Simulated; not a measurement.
# What r²SCAN and PBE0 cost for ZnSiPO

ZnSiPO has 4 atoms, and is taken here with a charge of −1 and with spin multiplicity 3, which need not be its ground state. A run at the PBE0/def2-TZVPD level (177 basis functions) took 2.0 min, on 1 thread of an AMD EPYC (Zen 3). Every run below took under five minutes.

Neighbour distances: Zn–O 2.10 Å, Si–P 1.99 Å, Si–O 1.58 Å. Single point, run with an electronic-structure code. Settings: def2-TZVPD (177 functions); unrestricted. PBE0 took 2.0 min on 1 thread of an AMD EPYC (Zen 3). Result: energy −2484.92428 hartree.

Another geometry was used too. Neighbour distances: Zn–O 2.24 Å, Si–P 2.04 Å, Si–O 1.53 Å. Single point, run with an electronic-structure code. Settings: def2-SVPD (105 functions); unrestricted; no search from other starts. r²SCAN-D4 took 29 s on 1 thread of an AMD EPYC (Zen 3). Result: energy −2484.85882 hartree.

The PBE0/def2-TZVPD run was launched with `dft run input.yaml --threads 1 --pin off --max-ram 2610MiB --events-out events.jsonl --progress --plain --runs-dir runs`.

Times are wall-clock times, each measured once on a shared host, where other jobs can slow it. The program was a development build of December 2026, and later builds may differ in speed. Unless noted, its times include a search for a lower state from other starts. Results belong to these settings; their convergence is not shown here.
